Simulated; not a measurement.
# What PBE and CCSD(T) cost for GaN2H9

GaN2H9 has 12 atoms, and is taken here as neutral and with spin multiplicity 1. A run at the CCSD(T)/def2-TZVPP level (236 basis functions) finished in 1.9 min, on 4 threads of an Arm Neoverse V1. Every run below took under five minutes.

Neighbour distances: Ga–N 2.11 Å, Ga–H 1.58 to 1.59 Å, N–H 1.01 to 1.03 Å. No bond of normal length joins GaNH6 and NH3, which come within 1.96 Å. The geometry need not be a minimum. Single points, computed with an electronic-structure code. Each run used 4 threads of an Arm Neoverse V1.

| Method | Basis | Energy (hartree) | Correlation energy (hartree) | HOMO–LUMO gap (eV) | Wall time | Notes |
| --- | --- | --- | --- | --- | --- | --- |
| BLYP-D4 | def2-TZVPP (236 functions) | −2039.86186 | – | – | 1.6 s |  |
| PBE-D4 | def2-TZVPP (236 functions) | −2039.39656 | – | – | 1.5 s |  |
| B97M-V | def2-TZVPP (236 functions) | −2039.45467 | – | – | 7.0 s |  |
| r²SCAN-D4 | def2-TZVPP (236 functions) | −2039.76022 | – | – | 3.3 s |  |
| HF | STO-3G (37 functions) | −2013.56978 | – | – | 0.15 s |  |
| B3LYP-D4 | def2-TZVPP (236 functions) | −2039.91214 | – | – | 2.0 s |  |
| PBE0-D4 | def2-TZVPP (236 functions) | −2039.45086 | – | 7.47 | 2.3 s |  |
| ωB97M-V | def2-TZVPP (236 functions) | −2039.65808 | – | – | 7.0 s |  |
| B2PLYP | def2-TZVPP (236 functions) | −2039.37275 | – | – | 4.1 s | 11 frozen orbitals |
| MP2 | def2-QZVPP (473 functions) | −2038.50132 | −1.01005 | – | 19 s | 11 frozen orbitals |
| RPA@PBE | def2-TZVPP (236 functions) | −2038.59853 | −1.20591 | – | 4.4 s | 11 frozen orbitals |
| CCSD(T) | def2-TZVPP (236 functions) | −2038.23469 | −0.78963 | – | 1.9 min | 11 frozen orbitals |

With matching settings and hardware, B2PLYP/def2-TZVPP took about 2.7 times as long as PBE-D4/def2-TZVPP, RPA@PBE/def2-TZVPP about 2.9 times and CCSD(T)/def2-TZVPP about 75 times. No ratio to PBE-D4/def2-TZVPP is drawn for MP2/def2-QZVPP, since the runs differ in settings.

The CCSD(T)/def2-TZVPP run was launched with `dft run in.yaml --threads 4 --pin off --events-out ev --progress --plain --max-ram 9574MiB`.

Times are wall-clock times, each measured once on a shared host, where other jobs can slow it. The program was a development build of December 2026, and later builds may differ in speed. Unless noted, its times include a search for a lower state from other starts. The results hold for the settings shown, and need not be converged.
